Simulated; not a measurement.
# CH3NOS: results and run times by method

CH3NOS has 7 atoms, and is taken here as neutral and with spin multiplicity 1. A run at the CCSD(T)/def2-TZVPP level (177 basis functions) finished in 42 s, on 2 threads of an Arm Neoverse V1.

Neighbour distances include: C–S 1.76 Å, C–O 1.34 Å, C–N 1.26 Å, S–H 1.34 Å. The geometry need not be a minimum. Single points, run with an electronic-structure code. Each one ran with 2 threads of an Arm Neoverse V1.

| Method | Basis | Energy (hartree) | Correlation energy (hartree) | HOMO–LUMO gap (eV) | Wall time | Notes |
| --- | --- | --- | --- | --- | --- | --- |
| BLYP-D4 | def2-TZVPP (177 functions) | −568.13081 | – | – | 1.8 s |  |
| PBE-D4 | def2-TZVPP (177 functions) | −567.80725 | – | – | 1.8 s |  |
| B97M-V | def2-TZVPP (177 functions) | −568.02618 | – | – | 7.5 s |  |
| r²SCAN-D4 | def2-TZVPP (177 functions) | −568.04619 | – | – | 3.6 s |  |
| HF | STO-3G (27 functions) | −559.86269 | – | – | 0.10 s |  |
| B3LYP-D4 | def2-TZVPP (177 functions) | −568.18573 | – | – | 2.4 s |  |
| PBE0-D4 | def2-TZVPP (177 functions) | −567.83658 | – | 7.51 | 2.5 s |  |
| ωB97M-V | def2-TZVPP (177 functions) | −568.08262 | – | – | 7.5 s |  |
| B2PLYP | def2-TZVPP (177 functions) | −567.90866 | – | – | 4.2 s | 8 frozen orbitals |
| MP2 | def2-QZVPP (331 functions) | −567.38763 | −0.83446 | – | 13 s | 8 frozen orbitals |
| RPA@PBE | def2-TZVPP (177 functions) | −567.70709 | −1.22320 | – | 4.0 s | 8 frozen orbitals |
| CCSD(T) | def2-TZVPP (177 functions) | −567.36810 | −0.83391 | – | 42 s | 8 frozen orbitals |

On like hardware and at like settings, B2PLYP/def2-TZVPP took about 2.4 times as long as PBE-D4/def2-TZVPP, RPA@PBE/def2-TZVPP about 2.3 times and CCSD(T)/def2-TZVPP about 24 times. No ratio to PBE-D4/def2-TZVPP is drawn for MP2/def2-QZVPP, since the runs differ in settings.

The CCSD(T)/def2-TZVPP run was launched with `dft run in.yaml --threads 2 --pin off --events-out ev --progress --plain --max-ram 4352MiB`.

Times are wall-clock times, each measured once on a host shared with other jobs, which makes it rough. The times of the program are those of a development build of December 2026. Unless noted, its times include a search for a lower state from other starts. Results belong to these settings; their convergence is not shown here.
